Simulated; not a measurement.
VSe at 2 levels of theory: results, times and hardware

The system is a crystal of composition VSe. A relaxation of cell and atoms at the r²SCAN level (2 atoms, 6×6×4 k mesh) finished in 1.8 min, on 1 thread of an Arm Neoverse V2.

Starting cell: 2 atoms, space group P4/mmm, edges of 3.234, 3.234 and 4.238 Å, angles of 90°, 22.16 Å³ per atom. Relaxations of cell and atoms, run with an electronic-structure code. Further output: populations. Settings: a 6×6×4 k mesh; spin-polarised.

Method  Basis        Relaxed volume (Å³/atom)  Gap (eV)  Net moment (μB)  Wall time  Hardware
PBE     PAW, 420 eV  14.99                     none      1.10             53 s       1 thread, Arm Neoverse V1
r²SCAN  PAW, 500 eV  17.27                     none      2.94             1.8 min    1 thread, Arm Neoverse V2

No ratio is drawn from the two times, since the runs differ in hardware and settings.

The r²SCAN run was launched with:
    dft run input.yaml --threads 1 --pin off --max-ram 3072MiB --backend cpu --events-out ev --progress --plain --runs-dir out

Times are wall-clock times, each measured once on a shared host, where other jobs can slow it. The program was a development build of December 2026, and later builds may differ in speed. Some runs may not have reached the lowest state. Results belong to these settings; their convergence is not shown here.
